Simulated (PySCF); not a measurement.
C3H12BN at 9 levels of theory: results, times and hardware

C3H12BN has 17 atoms, and is taken here as neutral and with spin multiplicity 1. A run at the CCSD(T)/def2-TZVP level (227 basis functions) finished in 4.2 min in PySCF, on 8 threads of an AMD EPYC 9R45 (Zen 5). Every run below took under five minutes.

Neighbour distances: C–N 1.47 Å, B–N 1.63 Å, C–H 1.09 Å, B–H 1.21 Å. Single points, run with PySCF 2.14.0. Settings: density fitting. Each run used 8 threads of an AMD EPYC 9R45 (Zen 5).

Method     Basis                       Energy (hartree)  Correlation energy (hartree)  HOMO–LUMO gap (eV)  Dipole (D)  Wall time  Notes
PBE-D4     def2-TZVPP (323 functions)  −200.92239        –                             6.23                4.86        7.8 s
SVWN5      def2-TZVPP (323 functions)  −199.30639        –                             6.06                4.84        6.0 s
r²SCAN-D4  def2-TZVPP (323 functions)  −201.08124        –                             7.18                4.93        14 s
B3LYP-D4   def2-TZVPP (323 functions)  −201.24523        –                             7.89                4.94        6.6 s
PBE0-D4    def2-TZVPP (323 functions)  −200.96257        –                             8.39                4.94        6.3 s
ωB97M-V    def2-TZVPP (323 functions)  −201.08431        –                             12.19               4.99        31 s
PBE-QIDH   def2-TZVPP (323 functions)  −200.93192        –                             –                   –           6.3 s      5 frozen orbitals
MP2        def2-TZVPP (323 functions)  −200.67252        −0.89405                      –                   –           2.4 s      5 frozen orbitals
CCSD(T)    def2-TZVP (227 functions)   −200.73722        −0.96248                      –                   –           4.2 min    5 frozen orbitals

With matching settings and hardware, r²SCAN-D4/def2-TZVPP took about 1.7 times as long as PBE-D4/def2-TZVPP, ωB97M-V/def2-TZVPP about 4.0 times and PBE-QIDH/def2-TZVPP about 0.81 times. A ratio under one can come from fewer iterations or a quieter host. No ratio to PBE-D4/def2-TZVPP is drawn for MP2/def2-TZVPP or CCSD(T)/def2-TZVP, because of different settings or a very short run.

The CCSD(T)/def2-TZVP run was launched with:
    python input.py

Each time is the wall time of a single run on a host shared with other jobs, which makes it rough. The results hold for the settings shown, and need not be converged.
